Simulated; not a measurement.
# What HF and r²SCAN cost for CHGeNaSi

CHGeNaSi (SMILES [SiH][C]1[Na][Ge]1) has 5 atoms, and is taken here as neutral and with spin multiplicity 3, which need not be its ground state. A run at the r²SCAN-D4/def2-SVP level (84 basis functions) finished in 5.1 s, on 2 threads of an Intel Xeon at 2.5 GHz (Skylake/Cascade Lake). Every run below took under ten seconds.

Neighbour distances include: Na–Ge 2.78 Å, Ge–C 1.80 Å, Si–C 1.75 Å, Na–C 2.68 Å. Single points, run with an electronic-structure code. Settings: unrestricted. Hardware for each run: 2 threads of an Intel Xeon at 2.5 GHz (Skylake/Cascade Lake).

| Method | Basis | Energy (hartree) | Wall time | Notes |
| --- | --- | --- | --- | --- |
| r²SCAN-D4 | def2-SVP (84 functions) | −2566.86375 | 5.1 s | no search from other starts |
| HF | STO-3G (42 functions) | −2535.00551 | 3.0 s |  |

No ratio is drawn from the two times, since the runs differ in settings. ⟨S²⟩ of the unrestricted determinant reaches 3.00, against 2.00 for a pure spin state.

The r²SCAN-D4/def2-SVP run was launched with `dft run input.yaml --threads 2 --pin off --max-ram 4350MiB --events-out events.jsonl --progress --plain --runs-dir runs`.

Times are wall-clock times, each measured once on a shared host, where other jobs can slow it. The times of the program are those of a development build of December 2026. Unless noted, its times include a search for a lower state from other starts. The results hold for the settings shown, and need not be converged.
